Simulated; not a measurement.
# InSiH3OF2 at 2 levels of theory: results, times and hardware

InSiH3OF2 (SMILES O[SiH](F)[InH][F]) has 8 atoms, and is taken here as neutral and with spin multiplicity 1. A run at the r²SCAN-D4/def2-SVP level (101 basis functions) took 1.9 s, on 2 threads of an Arm Neoverse V2. Every run below took under ten seconds.

Neighbour distances include: In–Si 2.58 Å, In–F 2.07 Å, Si–F 1.61 Å, Si–O 1.60 Å. Single points, computed with an electronic-structure code. Each run used 2 threads of an Arm Neoverse V2.

| Method | Basis | Energy (hartree) | HOMO–LUMO gap (eV) | Wall time | Notes |
| --- | --- | --- | --- | --- | --- |
| r²SCAN-D4 | def2-SVP (101 functions) | −756.06944 | 3.98 | 1.9 s | no search from other starts; core potential |
| HF | STO-3G (54 functions) | −6240.14958 | – | 0.47 s |  |

No ratio is drawn from the two times, since the runs differ in settings.

The r²SCAN-D4/def2-SVP run was launched with `dft run input.yaml --threads 2 --pin off --max-ram 5220MiB --events-out events.jsonl --progress --plain --runs-dir runs`.

Times are wall-clock times, each measured once on a shared host, where other jobs can slow it. The program was a development build of December 2026, and later builds may differ in speed. Unless noted, its times include a search for a lower state from other starts. Results belong to these settings; their convergence is not shown here.
